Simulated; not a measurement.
# How long does r²SCAN take for C4H6FNS?

C4H6FNS (SMILES CNC(=S)C=CF) has 13 atoms, and is taken here as neutral and with spin multiplicity 1. A run at the r²SCAN-D4/def2-SVP level (132 basis functions) took 2.0 s, on 4 threads of an Arm Neoverse V1. Every run below took under ten seconds.

Neighbour distances include: C–S 1.66 Å, C–F 1.35 Å, C–N 1.34 to 1.44 Å, C–C 1.33 to 1.45 Å. Single points, run with an electronic-structure code. Each run used 4 threads of an Arm Neoverse V1.

| Method | Basis | Energy (hartree) | Wall time | Notes |
| --- | --- | --- | --- | --- |
| r²SCAN-D4 | def2-SVP (132 functions) | −708.25268 | 2.0 s | no search from other starts |
| HF | STO-3G (45 functions) | −697.98109 | 0.18 s |  |

No cost ratio is given, since the runs differ in settings.

The r²SCAN-D4/def2-SVP run was launched with `dft run input.yaml --threads 4 --pin off --max-ram 7830MiB --events-out events.jsonl --progress --plain --runs-dir runs`.

Times are wall-clock times, each measured once on a shared host, where other jobs can slow it. The program was a development build of December 2026, and later builds may differ in speed. Unless noted, its times include a search for a lower state from other starts. The results hold for the settings shown, and need not be converged.
